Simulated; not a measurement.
# In8N8H22: results and run times by method

In8N8H22 has 38 atoms, and is taken here with a charge of +1 and with spin multiplicity 2. A run at the PBE0-DH/def2-SVP level (430 basis functions) took 1.7 min, on one NVIDIA H100 GPU and 2 threads of an AMD EPYC 7R13 (Zen 3). Every run below took under five minutes.

Neighbour distances: In–N 2.17 to 2.27 Å, In–H 1.74 to 1.76 Å, N–H 1.03 to 1.04 Å. Single points, computed with an electronic-structure code. Settings: def2-TZVP (780 functions); unrestricted; no search from other starts; density fitting; core potential. Each one ran with one NVIDIA H100 GPU and 2 threads of an AMD EPYC 7R13 (Zen 3).
- PBE-D4 (started from an earlier run): 22 s; energy −1972.02802 hartree
- PBE0-D4: 32 s; energy −1972.02501 hartree

No cost ratio is given, since the runs differ in settings.

Another geometry was used too. Neighbour distances: In–N 2.03 to 2.33 Å, In–H 1.70 to 1.82 Å, N–H 0.95 to 1.13 Å. The geometry need not be a minimum. Single point with forces, computed with an electronic-structure code. Settings: def2-SVP (430 functions); unrestricted; density fitting; core potential. PBE0-DH (40 frozen orbitals) took 1.7 min on one NVIDIA H100 GPU and 2 threads of an AMD EPYC 7R13 (Zen 3). Result: energy −1970.49812 hartree.

The PBE0-DH/def2-SVP run was launched with `dft run in.yaml --threads 2 --pin off --events-out ev --progress --plain --max-ram 22528MiB --backend cuda --devices 0, --max-vram 18GiB`.

Each time is the wall time of a single run on a host shared with other jobs, which makes it rough. Other jobs may have used the GPU too. The program was a development build of December 2026, and later builds may differ in speed. Unless noted, its times include a search for a lower state from other starts. Results belong to these settings; their convergence is not shown here.
